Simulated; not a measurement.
# Timings for AlPNH4F: LDA and PBE0

AlPNH4F has 8 atoms, and is taken here with a charge of −1 and with spin multiplicity 2. A run at the PBE0/def2-TZVPD level (199 basis functions) took 6.0 s, on 2 threads of an Arm Neoverse V2. Every run below took under ten seconds.

Neighbour distances include: Al–P 2.33 Å, Al–F 1.67 Å, Al–N 1.77 Å, P–H 1.43 Å. Single point, run with an electronic-structure code. Settings: def2-TZVPD (199 functions); unrestricted; no search from other starts. PBE0 took 6.0 s on 2 threads of an Arm Neoverse V2. Result: energy −740.58801 hartree.

Another geometry was used too. Neighbour distances include: Al–P 2.31 Å, Al–F 1.65 Å, Al–N 1.76 Å, P–H 1.42 Å. Single point with forces, run with an electronic-structure code. Settings: def2-mTZVPP (117 functions); unrestricted; density fitting. LDA took 2.6 s on 2 threads of an Intel Xeon Platinum 8488C (Sapphire Rapids). Result: energy −737.52974 hartree.

The PBE0/def2-TZVPD run was launched with `dft run input.yaml --threads 2 --pin off --max-ram 4350MiB --events-out events.jsonl --progress --plain --runs-dir runs`.

Times are wall-clock times, each measured once on a host shared with other jobs, which makes it rough. The program was a development build of December 2026, and later builds may differ in speed. Unless noted, its times include a search for a lower state from other starts. Results belong to these settings; their convergence is not shown here.
